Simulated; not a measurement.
The cost of calculations on CoGe

CoGe has 2 atoms, and is taken here with a charge of +1 and with spin multiplicity 1. A run at the B2PLYP/def2-QZVPP level (189 basis functions) finished in 76 s, on one NVIDIA H100 GPU and 2 threads of an AMD EPYC 7R13 (Zen 3). Every run below took under five minutes.

Neighbour distances: Co–Ge 2.24 Å. Single points, run with an electronic-structure code. Settings: unrestricted.

Method     Basis                       Energy (hartree)  Correlation energy (hartree)  Wall time  Hardware                                            Notes
PBE        def2-SVP (63 functions)     −3458.45076       –                             26 s       1 thread, Arm Neoverse V2
r²SCAN     def2-SVP (63 functions)     −3458.96889       –                             77 s       1 thread, Arm Neoverse V2                           also forces
HF         def2-SVP (63 functions)     −3456.01543       –                             37 s       1 thread, Arm Neoverse V2
B3LYP      def2-SVP (63 functions)     −3459.06071       –                             48 s       1 thread, Arm Neoverse V2
CAM-B3LYP  def2-SVP (63 functions)     −3459.16545       –                             28 s       1 thread, Arm Neoverse V2
r²SCAN0    def2-SVP (63 functions)     −3458.89926       –                             1.9 min    1 thread, Arm Neoverse V2
B2PLYP     def2-SVP (63 functions)     −3458.25342       –                             99 s       1 thread, Arm Neoverse V2                           23 frozen orbitals
B2PLYP     def2-QZVPP (189 functions)  −3458.83234       –                             76 s       1 × NVIDIA H100 + 2 threads, AMD EPYC 7R13 (Zen 3)  23 frozen orbitals
RPA@PBE    def2-SVP (63 functions)     −3456.37577       −0.56509                      33 s       1 thread, Arm Neoverse V2                           23 frozen orbitals
CCSD       def2-SVP (63 functions)     −3456.25170       −0.26109                      2.6 min    1 thread, Arm Neoverse V2                           23 frozen orbitals

No ratio to PBE/def2-SVP is drawn for the higher levels, because of different hardware or settings or searches for a lower state. Some correlated runs don't start from the lowest Hartree–Fock determinant. ⟨S²⟩ of the unrestricted determinant reaches 2.89, against 0.00 for a pure spin state. The T1 diagnostic reaches 0.082, so coupled cluster is less dependable here than usual.

The B2PLYP/def2-QZVPP run was launched with:
    dft run in.yaml --threads 2 --pin off --events-out ev --progress --plain --max-ram 15360MiB --backend cuda --devices 0, --max-vram 18GiB

Times are wall-clock times, each measured once on a host shared with other jobs, which makes it rough. Other jobs may have used the GPU too. The times of the program are those of a development build of December 2026. Unless noted, its times include a search for a lower state from other starts. Results belong to these settings; their convergence is not shown here.
